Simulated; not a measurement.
# C2H7B2N: results and run times by method

C2H7B2N (SMILES BC1BNC1) has 12 atoms, and is taken here as neutral and with spin multiplicity 3, which need not be its ground state. A run at the CCSD(T)/def2-SVP level (105 basis functions) needed 4.7 min, on 1 thread of an Arm Neoverse V1.

Neighbour distances include: C–N 1.46 Å, C–C 1.54 Å, B–N 1.39 Å, B–C 1.51 to 1.64 Å. Single points, computed with an electronic-structure code. Settings: unrestricted. Hardware for each run: 1 thread of an Arm Neoverse V1.

| Method | Basis | Energy (hartree) | Correlation energy (hartree) | Wall time | Notes |
| --- | --- | --- | --- | --- | --- |
| PBE | def2-SVP (105 functions) | −184.29037 | – | 47 s |  |
| SVWN5 | def2-SVP (105 functions) | −182.78919 | – | 22 s |  |
| HF | def2-SVP (105 functions) | −183.30325 | – | 17 s |  |
| B3LYP | 6-31G* (89 functions) | −184.68527 | – | 41 s |  |
| MP2 | def2-SVP (105 functions) | −183.88021 | −0.57695 | 20 s | 5 frozen orbitals |
| CCSD(T) | def2-SVP (105 functions) | −183.96522 | −0.66197 | 4.7 min | 5 frozen orbitals |

No ratio to PBE/def2-SVP is drawn for B3LYP/6-31G*, MP2/def2-SVP or CCSD(T)/def2-SVP, since the runs differ in settings. MP2/def2-SVP gives 87 % of the correlation energy of CCSD(T)/def2-SVP.

The CCSD(T)/def2-SVP run was launched with `dft run molecule.yaml --threads 1 --pin off --max-ram 2610MiB --events-out events.jsonl --progress --plain --runs-dir runs`.

Each time is the wall time of a single run on a host shared with other jobs, which makes it rough. The program was a development build of December 2026, and later builds may differ in speed. Unless noted, its times include a search for a lower state from other starts. Results belong to these settings; their convergence is not shown here.
